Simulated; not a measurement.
# Timings for LuGaP2: PBE, HSE06 and more

The system is a crystal of composition LuGaP2. A run at the HSE06 level (4 atoms, 4×4×4 k mesh) needed 42 s, on 4 threads of an Arm Neoverse N1. Every run below took under a minute.

Cell: 4 atoms, space group R-3m, edges of 6.514 Å, angles of 33.8°, 19.09 Å³ per atom. Single points with forces and stress, run with an electronic-structure code. Settings: no spin polarisation.

| Method | Basis | k mesh | Gap (eV) | Pressure (GPa) | Largest force (eV/Å) | Wall time | Hardware | Notes |
| --- | --- | --- | --- | --- | --- | --- | --- | --- |
| PBE | PAW, 420 eV | 8×8×8 | none | 1.5 | 0.077 | 8.6 s | 2 threads, Arm Neoverse V1 | also bands on a path |
| r²SCAN | PAW, 500 eV | 6×6×6 | none | 0.0 | 0.030 | 6.4 s | 4 threads, Arm Neoverse N1 |  |
| HSE06 | PAW, 420 eV | 4×4×4 | none | 0.5 | 0.107 | 42 s | 4 threads, Arm Neoverse N1 |  |

No ratio to PBE is drawn for r²SCAN or HSE06, since the runs differ in hardware and settings.

Starting cell: 4 atoms, space group R-3m, edges of 6.594 Å, angles of 33.5°, 19.43 Å³ per atom. Relaxation of cell and atoms, run with an electronic-structure code. Settings: plane waves to 500 eV with PAW; an 8×8×8 k mesh; no spin polarisation. r²SCAN took 51 s on 2 threads of an Arm Neoverse V1. Result: relaxed volume 19.09 Å³/atom, no gap.

The HSE06 run was launched with `dft run input.yaml --threads 4 --pin off --max-ram 3686MiB --backend cpu --events-out ev --progress --plain --runs-dir out`.

Times are wall-clock times, each measured once on a shared host, where other jobs can slow it. The program was a development build of December 2026, and later builds may differ in speed. The 4×4×4 mesh is coarse, and a denser one would cost more. Results belong to these settings; their convergence is not shown here.
